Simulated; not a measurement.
# How long does CCSD(T) take for CO3S?

CO3S has 5 atoms, and is taken here as neutral and with spin multiplicity 1. A run at the CCSD(T)/def2-TZVP level (161 basis functions) took 1.9 min, on 1 thread of an AMD EPYC (Zen 3). Every run below took under five minutes.

Neighbour distances: S–O 1.74 Å, C–S 2.23 Å, C–O 1.18 to 1.36 Å. Single points, computed with an electronic-structure code. Hardware for each run: 1 thread of an AMD EPYC (Zen 3).

| Method | Basis | Energy (hartree) | Correlation energy (hartree) | HOMO–LUMO gap (eV) | Dipole (D) | Wall time | Notes |
| --- | --- | --- | --- | --- | --- | --- | --- |
| PBE0 | def2-TZVPD (203 functions) | −661.62372 | – | 4.19 | 3.12 | 11 s | also forces |
| CCSD(T) | def2-TZVP (161 functions) | −661.10151 | −1.06167 | – | – | 1.9 min | 9 frozen orbitals |

No cost ratio is given, since the runs differ in settings.

Another geometry was used too. Neighbour distances: S–O 1.69 Å, C–S 2.18 Å, C–O 1.18 to 1.36 Å. Single point, computed with an electronic-structure code. Settings: def2-SVP (74 functions); no search from other starts. r²SCAN-D4 took 3.9 s on 1 thread of an AMD EPYC (Zen 3). Result: energy −661.42019 hartree.

The CCSD(T)/def2-TZVP run was launched with `dft run input.yaml --threads 1 --pin off --max-ram 2610MiB --events-out events.jsonl --progress --plain --runs-dir runs`.

Each time is the wall time of a single run on a host shared with other jobs, which makes it rough. The program was a development build of December 2026, and later builds may differ in speed. Unless noted, its times include a search for a lower state from other starts. The results hold for the settings shown, and need not be converged.
